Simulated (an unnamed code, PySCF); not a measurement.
C6H15N at 4 levels of theory: results, times and hardware

C6H15N (SMILES CC(C)C(C)(C)N) has 22 atoms, and is taken here as neutral and with spin multiplicity 1. A run at the CCSD(T)/def2-SVP level (173 basis functions) took 40 s in the unnamed code, on 2 threads of an Intel Xeon 6975P-C (Granite Rapids).

Neighbour distances: C–N 1.47 Å, C–C 1.53 to 1.56 Å, N–H 1.02 Å, C–H 1.10 to 1.11 Å. Single points, run with the unnamed code. Hardware for each run: 2 threads of an Intel Xeon 6975P-C (Granite Rapids).

Method   Basis                       Energy (hartree)  Correlation energy (hartree)  Wall time  Notes
MP2      def2-TZVPP (427 functions)  −291.78576        −1.28918                      17 s       7 frozen orbitals
CCSD(T)  def2-SVP (173 functions)    −291.36058        −1.18054                      40 s       7 frozen orbitals

No cost ratio is given, since the runs differ in settings.

Another geometry was used too. Neighbour distances: C–N 1.46 Å, C–C 1.53 to 1.55 Å, N–H 1.01 Å, C–H 1.09 to 1.10 Å. NMR calculation, computed with PySCF 2.14.0 (with in-house routines). Settings: pcSseg-1 (194 functions); density fitting; continuum solvent, benzene. PBE0 result: mean C shielding 154.1 ppm, mean H shielding 30.67 ppm, HOMO–LUMO gap 8.04 eV.

Neighbour distances: C–N 1.46 Å, C–C 1.53 to 1.55 Å, N–H 1.01 Å, C–H 1.09 to 1.10 Å. Single point, computed with the unnamed code. Settings: def2-SVP (173 functions); no search from other starts. r²SCAN-D4 took 2.2 s on 2 threads of an Intel Xeon 6975P-C (Granite Rapids). Result: energy −292.02924 hartree.

The CCSD(T)/def2-SVP run was launched with:
    dft run input.yaml --threads 2 --pin off --max-ram 5220MiB --events-out events.jsonl --progress --plain --runs-dir runs

Each time is the wall time of a single run on a host shared with other jobs, which makes it rough. The unnamed code was a development build of December 2026, and later builds may differ in speed. Unless noted, its times include a search for a lower state from other starts. Results belong to these settings; their convergence is not shown here.
